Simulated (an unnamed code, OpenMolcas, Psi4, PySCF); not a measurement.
# CH2BrCl: results and run times by method

CH2BrCl (SMILES ClCBr) has 5 atoms, and is taken here as neutral and with spin multiplicity 1. A run at the CCSD(T)/def2-SVPD level (104 basis functions) took 19 s in the unnamed code, on 1 thread of an Arm Neoverse V1.

Neighbour distances: C–Br 1.93 Å, C–Cl 1.76 Å, C–H 1.08 Å. Single points, computed with the unnamed code. Settings: def2-SVPD (104 functions). Each run used 1 thread of an Arm Neoverse V1.

| Method | Energy (hartree) | Correlation energy (hartree) | HOMO–LUMO gap (eV) | Wall time | Notes |
| --- | --- | --- | --- | --- | --- |
| BLYP | −3073.18138 | – | 5.17 | 6.9 s |  |
| PBE | −3072.55602 | – | 5.23 | 7.2 s |  |
| r²SCAN | −3073.12029 | – | 5.80 | 14 s |  |
| HF | −3070.45756 | – | 13.41 | 3.9 s |  |
| B3LYP | −3073.22555 | – | 7.00 | 9.6 s |  |
| HSE06 | −3072.68146 | – | 6.75 | 10 s |  |
| ωB97M-V | −3072.99812 | – | 11.54 | 71 s |  |
| PBE-QIDH | −3072.24755 | – | – | 12 s | 15 frozen orbitals |
| MP2 | −3070.99218 | −0.53461 | – | 4.8 s | 15 frozen orbitals |
| RPA@PBE | −3071.25030 | −0.82098 | – | 15 s | 15 frozen orbitals |
| CCSD(T) | −3071.03322 | −0.57566 | – | 19 s | 15 frozen orbitals |

On like hardware and at like settings, PBE-QIDH took about 1.7 times as long as PBE, MP2 about 0.67 times and RPA@PBE about 2.1 times. A ratio under one can come from fewer iterations or a quieter host. No ratio to PBE is drawn for r²SCAN or CCSD(T), since the runs differ in settings. MP2 gives 93 % of the correlation energy of CCSD(T).

The geometry is the same as above. Single points, computed with Psi4 1.11. Settings: def2-SVPD (104 functions).

| Method | Energy (hartree) | Correlation energy (hartree) | HOMO–LUMO gap (eV) | Dipole (D) | Notes |
| --- | --- | --- | --- | --- | --- |
| PBE | −3072.55602 | – | 5.23 | 1.49 | also forces |
| r²SCAN | −3073.12019 | – | 5.79 | 1.57 | also forces |
| HF | −3070.45756 | – | 13.41 | 1.75 | also forces |
| B3LYP | −3073.22555 | – | 7.00 | 1.54 | also forces |
| DSD-PBEP86 | −3071.89305 | – | – | – | 15 frozen orbitals; density fitting for correlation |
| MP2 | −3070.99218 | −0.53461 | – | – | 15 frozen orbitals |
| MP3 | −3071.01185 | −0.55429 | – | – | 15 frozen orbitals |
| CCSD(T) | −3071.03322 | −0.57566 | – | – | 15 frozen orbitals |

MP2 gives 93 % of the correlation energy of CCSD(T).

The geometry is the same as above. Single points, computed with PySCF 2.14.0.

| Method | Basis | Energy (hartree) | Correlation energy (hartree) | HOMO–LUMO gap (eV) | Dipole (D) | Notes |
| --- | --- | --- | --- | --- | --- | --- |
| PBE | def2-SVPD (104 functions) | −3072.55602 | – | 5.23 | 1.49 |  |
| r²SCAN | def2-SVPD (104 functions) | −3073.12028 | – | 5.79 | 1.57 |  |
| B3LYP | def2-SVPD (104 functions) | −3073.22555 | – | 7.00 | 1.54 |  |
| B2PLYP | def2-SVPD (104 functions) | −3072.59773 | – | – | – | 15 frozen orbitals |
| MP2 | aug-cc-pVDZ (104 functions) | −3071.36012 | −0.43884 | – | – | 15 frozen orbitals; also forces |
| CCSD(T) | def2-SVPD (104 functions) | −3071.03322 | −0.57566 | – | – | 15 frozen orbitals |

The geometry is the same as above. Single points, computed with OpenMolcas 26.06. Settings: def2-SVPD (104 functions). Hardware for each run: 1 thread of an Arm Neoverse V1.

| Method | Energy (hartree) | Correlation energy (hartree) | HOMO–LUMO gap (eV) | Dipole (D) | Notes |
| --- | --- | --- | --- | --- | --- |
| PBE | −3072.55602 | – | 5.23 | 1.49 | also forces |
| r²SCAN | −3073.12031 | – | 5.79 | 1.57 | also forces |
| HF | −3070.45756 | – | 13.41 | 1.75 | also forces |
| B3LYP | −3073.22555 | – | 7.00 | 1.54 | also forces |
| B2PLYP | −3072.59773 | – | – | – | 15 frozen orbitals |
| MP2 | −3070.99218 | −0.53461 | – | – | 15 frozen orbitals |
| CCSD(T) | −3071.03322 | −0.57566 | – | – | 15 frozen orbitals; Cholesky decomposition |

The CCSD(T)/def2-SVPD (unnamed code) run was launched with `dft run molecule.yaml --threads 1 --pin off --max-ram 3480MiB --events-out events.jsonl --progress --plain --runs-dir runs`.

Each time is the wall time of a single run on a host shared with other jobs, which makes it rough. The unnamed code was a development build of December 2026, and later builds may differ in speed. Unless noted, its times include a search for a lower state from other starts. Results belong to these settings; their convergence is not shown here.
